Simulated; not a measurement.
# Timings for C2H5F2NS: BLYP, CCSD(T) and more

C2H5F2NS (SMILES NC(F)(F)CS) has 11 atoms, and is taken here as neutral and with spin multiplicity 1. A run at the CCSD(T)/def2-TZVPP level (267 basis functions) finished in 5.5 min, on 4 threads of an Arm Neoverse V2.

Neighbour distances include: C–S 1.80 Å, C–F 1.36 to 1.37 Å, C–N 1.41 Å, C–C 1.52 Å. Single points, computed with an electronic-structure code. Each one ran with 4 threads of an Arm Neoverse V2.

| Method | Basis | Energy (hartree) | Correlation energy (hartree) | HOMO–LUMO gap (eV) | Dipole (D) | Wall time | Notes |
| --- | --- | --- | --- | --- | --- | --- | --- |
| BLYP-D4 | def2-TZVPP (267 functions) | −731.96118 | – | 5.18 | – | 2.5 s |  |
| revPBE-D4 | def2-TZVPP (267 functions) | −731.86371 | – | 5.31 | – | 2.5 s |  |
| B97M-V | def2-TZVPP (267 functions) | −731.83950 | – | 5.87 | – | 11 s |  |
| r²SCAN-D4 | def2-TZVPP (267 functions) | −731.83901 | – | 5.94 | 2.49 | 6.0 s | also forces |
| HSE06-D4 | def2-TZVPP (267 functions) | −731.52132 | – | 6.71 | – | 4.0 s |  |
| PBE0-D4 | def2-TZVPP (267 functions) | −731.54447 | – | 7.49 | – | 3.8 s |  |
| ωB97X-V | def2-TZVPP (267 functions) | −731.85786 | – | 11.93 | – | 8.5 s |  |
| PBE-QIDH | def2-TZVPP (267 functions) | −731.41007 | – | – | – | 7.5 s | 10 frozen orbitals |
| MP2 | def2-QZVPP (505 functions) | −731.01875 | −1.32182 | – | – | 27 s | 10 frozen orbitals |
| RPA@PBE | def2-TZVPP (267 functions) | −731.51488 | −1.91556 | – | – | 5.5 s | 10 frozen orbitals |
| CCSD(T) | def2-TZVPP (267 functions) | −730.97581 | −1.30471 | – | – | 5.5 min | 10 frozen orbitals |

On like hardware and at like settings, PBE-QIDH/def2-TZVPP took about 3.1 times as long as BLYP-D4/def2-TZVPP, RPA@PBE/def2-TZVPP about 2.2 times and CCSD(T)/def2-TZVPP about 130 times. No ratio to BLYP-D4/def2-TZVPP is drawn for r²SCAN-D4/def2-TZVPP or MP2/def2-QZVPP, since the runs differ in settings.

The CCSD(T)/def2-TZVPP run was launched with `dft run in.yaml --threads 4 --pin off --events-out ev --progress --plain --max-ram 10444MiB`.

Each time is the wall time of a single run on a shared host, where other jobs can slow it. The times of the program are those of a development build of December 2026. Unless noted, its times include a search for a lower state from other starts. Results belong to these settings; their convergence is not shown here.
